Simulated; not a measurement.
# Timings for SnHSeO: HF and r²SCAN

SnHSeO (SMILES [OH][Sn]#[Se+]) has 4 atoms, and is taken here with a charge of +1 and with spin multiplicity 1. A run at the r²SCAN-D4/def2-SVP level (77 basis functions) took 3.6 s, on 2 threads of an Intel Xeon at 2.5 GHz (Skylake/Cascade Lake).

Neighbour distances: Sn–Se 2.41 Å, Sn–O 1.96 Å, O–H 0.96 Å. Single points, run with an electronic-structure code. Each run used 2 threads of an Intel Xeon at 2.5 GHz (Skylake/Cascade Lake).

| Method | Basis | Energy (hartree) | Wall time | Notes |
| --- | --- | --- | --- | --- |
| r²SCAN-D4 | def2-SVP (77 functions) | −2691.06620 | 3.6 s | no search from other starts; core potential |
| HF | STO-3G (51 functions) | −8411.06941 | 3.3 s |  |

No ratio is drawn from the two times, since the runs differ in settings.

The r²SCAN-D4/def2-SVP run was launched with `dft run input.yaml --threads 2 --pin off --max-ram 4350MiB --events-out events.jsonl --progress --plain --runs-dir runs`.

Each time is the wall time of a single run on a shared host, where other jobs can slow it. The program was a development build of December 2026, and later builds may differ in speed. Unless noted, its times include a search for a lower state from other starts. The results hold for the settings shown, and need not be converged.
